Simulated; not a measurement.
# Ga16SiAs15H: results and run times by method

The system is a supercell of composition Ga16SiAs15H. A run at the HSE06 level (33 atoms, 1×1×1 shifted k mesh) took 2.3 min, on 8 threads of an Arm Neoverse V2, building on an earlier run. Every run below took under five minutes.

Cell: 33 atoms, edges of 9.812 Å, angles of 109.5°, 22.04 Å³ per atom. Single points with forces, computed with an electronic-structure code. Settings: a 1×1×1 shifted k mesh; no spin polarisation. Each one ran with 8 threads of an Arm Neoverse V2.
- PBE (plane waves to 550 eV with PAW (an earlier set)): 13 s; gap 1.70 eV, largest force 0.038 eV/Å
- r²SCAN (plane waves to 500 eV with PAW (an earlier set)): 16 s; gap 2.07 eV, largest force 0.166 eV/Å
- HSE06 (plane waves to 420 eV with PAW (an earlier set); started from an earlier run; also populations and analysis of states): 2.3 min; largest force 0.193 eV/Å

No ratio to PBE is drawn for r²SCAN or HSE06, since the runs differ in settings. At one k point in this cell, the results of HSE06 may be off.

The HSE06 run was launched with `dft run input.yaml --threads 8 --pin off --max-ram 19783MiB --backend cpu --events-out ev --progress --plain --runs-dir out`.

Times are wall-clock times, each measured once on a host shared with other jobs, which makes it rough. The program was a development build of December 2026, and later builds may differ in speed. Gaps lie between the cell's highest filled and lowest empty level on the k mesh. The 1×1×1 mesh is coarse, and a denser one would cost more. The results hold for the settings shown, and need not be converged.
